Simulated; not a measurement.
# How long does r²SCAN take for LaTe?

The system is a crystal of composition LaTe. A relaxation of cell and atoms at the r²SCAN level (2 atoms, 12×12×12 k mesh) finished in 18 s, on 4 threads of an Arm Neoverse V2. Every run below took under a minute.

Starting cell: 2 atoms, space group Pm-3m, edges of 3.882 Å, angles of 90°, 29.24 Å³ per atom. Relaxations of cell and atoms, run with an electronic-structure code. Further output: fields on a grid. Settings: a 12×12×12 k mesh; no spin polarisation.
- PBE (plane waves to 420 eV with PAW): 8.9 s on 4 threads of an Arm Neoverse V1; relaxed volume 30.52 Å³/atom, no gap
- PBEsol (plane waves to 420 eV with PAW): 7.3 s on 4 threads of an Arm Neoverse V1; relaxed volume 29.02 Å³/atom, no gap
- r²SCAN (plane waves to 500 eV with PAW): 18 s on 4 threads of an Arm Neoverse V2; relaxed volume 30.69 Å³/atom, no gap

No ratio to PBE is drawn for r²SCAN, since the runs differ in hardware and settings.

The r²SCAN run was launched with `dft run input.yaml --threads 4 --pin off --max-ram 8192MiB --backend cpu --events-out ev --progress --plain --runs-dir out`.

Each time is the wall time of a single run on a host shared with other jobs, which makes it rough. The program was a development build of December 2026, and later builds may differ in speed. The results hold for the settings shown, and need not be converged.
